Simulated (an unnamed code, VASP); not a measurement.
What r²SCAN cost for V5N5

The system is a slab of composition V5N5. A relaxation of the atoms at the r²SCAN level (10 atoms, 14×10×1 k mesh) needed 3.7 min in the unnamed code, on 4 threads of an Arm Neoverse V2.

Starting cell: 10 atoms, edges of 2.900, 4.101 and 19.800 Å, angles of 90°. Relaxation of the atoms, run with the unnamed code. Settings: plane waves to 500 eV with PAW (an earlier set); a 14×10×1 k mesh; no spin polarisation. r²SCAN took 3.7 min on 4 threads of an Arm Neoverse V2. Result: no gap.

Another structure of this composition, at the start: 10 atoms, edges of 2.911, 4.117 and 19.822 Å, angles of 90°. Relaxation of the atoms, computed with VASP 6.6.1. Settings: plane waves to 520 eV with PAW (N, V_sv); a 14×10×1 k mesh; no spin polarisation; PBE. Result: no gap.

The r²SCAN run was launched with:
    dft run input.yaml --threads 4 --pin off --max-ram 10240MiB --backend cpu --events-out ev --progress --plain --runs-dir out

Each time is the wall time of a single run on a host shared with other jobs, which makes it rough. The times of the unnamed code are those of a development build of December 2026. The results hold for the settings shown, and need not be converged.
